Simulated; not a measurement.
# How long does CCSD(T) take for GeSiH4OF2?

GeSiH4OF2 (SMILES [OH][Ge]([F])([F])[SiH3]) has 9 atoms, and is taken here as neutral and with spin multiplicity 1. A run at the CCSD(T)/def2-TZVPP level (239 basis functions) took 3.4 min, on 4 threads of an Arm Neoverse V2. Every run below took under five minutes.

Neighbour distances include: Ge–Si 2.38 Å, Ge–F 1.73 Å, Ge–O 1.75 Å, Si–H 1.48 Å. Single points, run with an electronic-structure code. Each run used 4 threads of an Arm Neoverse V2.

| Method | Basis | Energy (hartree) | Correlation energy (hartree) | HOMO–LUMO gap (eV) | Dipole (D) | Wall time | Notes |
| --- | --- | --- | --- | --- | --- | --- | --- |
| LDA | def2-TZVPP (239 functions) | −2637.91714 | – | 6.46 | – | 1.1 s |  |
| revPBE-D4 | def2-TZVPP (239 functions) | −2643.76192 | – | 6.57 | – | 1.8 s |  |
| B97M-V | def2-TZVPP (239 functions) | −2643.50510 | – | 7.30 | – | 7.5 s |  |
| r²SCAN-D4 | def2-TZVPP (239 functions) | −2643.91344 | – | 7.33 | 2.14 | 4.1 s | also forces |
| HSE06-D4 | def2-TZVPP (239 functions) | −2643.39455 | – | 8.24 | – | 3.2 s |  |
| PBE0-D4 | def2-TZVPP (239 functions) | −2643.41230 | – | 9.01 | – | 3.0 s |  |
| ωB97X-V | def2-TZVPP (239 functions) | −2643.73630 | – | 13.40 | – | 7.5 s |  |
| PBE-QIDH | def2-TZVPP (239 functions) | −2642.96618 | – | – | – | 5.5 s | 17 frozen orbitals |
| MP2 | def2-QZVPP (450 functions) | −2642.14911 | −1.45529 | – | – | 19 s | 17 frozen orbitals |
| RPA@PBE | def2-TZVPP (239 functions) | −2642.27084 | −1.73187 | – | – | 4.5 s | 17 frozen orbitals |
| CCSD(T) | def2-TZVPP (239 functions) | −2641.79982 | −1.17075 | – | – | 3.4 min | 17 frozen orbitals |

On like hardware and at like settings, PBE-QIDH/def2-TZVPP took about 4.8 times as long as LDA/def2-TZVPP, RPA@PBE/def2-TZVPP about 3.9 times and CCSD(T)/def2-TZVPP about 180 times. No ratio to LDA/def2-TZVPP is drawn for r²SCAN-D4/def2-TZVPP or MP2/def2-QZVPP, since the runs differ in settings.

The CCSD(T)/def2-TZVPP run was launched with `dft run in.yaml --threads 4 --pin off --events-out ev --progress --plain --max-ram 10444MiB`.

Times are wall-clock times, each measured once on a host shared with other jobs, which makes it rough. The program was a development build of December 2026, and later builds may differ in speed. Unless noted, its times include a search for a lower state from other starts. Results belong to these settings; their convergence is not shown here.
